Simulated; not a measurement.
# The cost of calculations on BeAlH2I

BeAlH2I has 5 atoms, and is taken here as neutral and with spin multiplicity 1. A run at the r²SCAN-D4/def2-SVP level (63 basis functions) finished in 1.3 s, on 2 threads of an Intel Xeon at 2.7 GHz. Every run below took under ten seconds.

Neighbour distances: Al–I 2.73 Å, Be–I 2.39 Å, Be–Al 2.24 Å, Al–H 1.57 Å. Single points, computed with an electronic-structure code. Hardware for each run: 2 threads of an Intel Xeon at 2.7 GHz.

| Method | Basis | Energy (hartree) | Wall time | Notes |
| --- | --- | --- | --- | --- |
| r²SCAN-D4 | def2-SVP (63 functions) | −556.03176 | 1.3 s | no search from other starts; core potential |
| HF | STO-3G (43 functions) | −7105.29917 | 0.37 s |  |

No cost ratio is given, since the runs differ in settings.

The r²SCAN-D4/def2-SVP run was launched with `dft run input.yaml --threads 2 --pin off --max-ram 4350MiB --events-out events.jsonl --progress --plain --runs-dir runs`.

Each time is the wall time of a single run on a host shared with other jobs, which makes it rough. The times of the program are those of a development build of December 2026. Unless noted, its times include a search for a lower state from other starts. Results belong to these settings; their convergence is not shown here.
